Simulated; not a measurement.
# ICl: results and run times by method

The system is a crystal of composition ICl. A relaxation of cell and atoms at the r²SCAN level (16 atoms, 2×6×4 k mesh) needed 8.8 min, on 4 threads of an Arm Neoverse N1.

Starting cell: 16 atoms, space group P2_1/c, edges of 12.565, 4.418 and 11.862 Å, angles of 90°, 114.5° and 90°, 37.45 Å³ per atom. Relaxations of cell and atoms, computed with an electronic-structure code. Settings: a 2×6×4 k mesh; no spin polarisation.
- PBE (plane waves to 420 eV with PAW): 6.2 min on 4 threads of an Arm Neoverse V1; relaxed volume 45.12 Å³/atom, gap 1.82 eV
- r²SCAN (plane waves to 500 eV with PAW): 8.8 min on 4 threads of an Arm Neoverse N1; relaxed volume 37.48 Å³/atom, gap 2.00 eV

No cost ratio is given, since the runs differ in hardware and settings.

The r²SCAN run was launched with `dft run input.yaml --threads 4 --pin off --max-ram 8192MiB --backend cpu --events-out ev --progress --plain --runs-dir out`.

Times are wall-clock times, each measured once on a host shared with other jobs, which makes it rough. The times of the program are those of a development build of December 2026. Gaps are read on the k mesh, which can miss the band edges. The results hold for the settings shown, and need not be converged.
